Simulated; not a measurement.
Ti2As at 2 levels of theory: results, times and hardware

The system is a crystal of composition Ti2As. A run at the r²SCAN level (6 atoms, 8×8×8 k mesh) took 26 s, on 1 thread of an Intel Xeon 6975P-C (Granite Rapids). Every run below took under five minutes.

Cell: 6 atoms, space group Fddd, edges of 6.241, 5.272 and 4.838 Å, angles of 76.1°, 55.1° and 48.8°, 15.97 Å³ per atom. Single points with forces and stress, computed with an electronic-structure code. Settings: an 8×8×8 k mesh; no spin polarisation. Hardware for each run: 1 thread of an Intel Xeon 6975P-C (Granite Rapids).

Method  Basis        Gap (eV)  Pressure (GPa)  Largest force (eV/Å)  Wall time  Notes
PBE     PAW, 420 eV  none      0.0             0.001                 69 s       also bands on a path, DOS, Bader charges and populations
r²SCAN  PAW, 500 eV  none      −1.6            0.047                 26 s

No ratio is drawn from the two times, since the runs differ in settings.

The r²SCAN run was launched with:
    dft run input.yaml --threads 1 --pin off --max-ram 2560MiB --backend cpu --events-out ev --progress --plain --runs-dir out

Each time is the wall time of a single run on a host shared with other jobs, which makes it rough. The program was a development build of December 2026, and later builds may differ in speed. Results belong to these settings; their convergence is not shown here.
